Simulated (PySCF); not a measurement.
# How long does B3LYP take for C7H9NOSi?

C7H9NOSi (SMILES C=C(O[SiH3])c1ccccn1) has 19 atoms, and is taken here as neutral and with spin multiplicity 1. An NMR calculation at the B3LYP/pcSseg-1 level (222 basis functions) finished in 1.9 min in PySCF, on 1 thread of an Intel Xeon at 2.5 GHz. Every run below took under five minutes.

Neighbour distances include: Si–O 1.68 Å, C–O 1.36 Å, C–N 1.32 to 1.34 Å, C–C 1.34 to 1.48 Å. NMR calculations, run with PySCF 2.14.0 (with in-house routines). Settings: pcSseg-1 (222 functions); density fitting. Each run used 1 thread of an Intel Xeon at 2.5 GHz.

| Method | Mean C shielding (ppm) | Mean H shielding (ppm) | HOMO–LUMO gap (eV) | Wall time | Notes |
| --- | --- | --- | --- | --- | --- |
| B3LYP | 41.1 | 25.09 | 4.96 | 1.9 min |  |
| PBE0 | 46.2 | 24.71 | 5.36 | 1.7 min | continuum solvent, dichloromethane |

No ratio is drawn from the two times, since the runs differ in settings.

Each time is the wall time of a single run on a shared host, where other jobs can slow it. The results hold for the settings shown, and need not be converged.
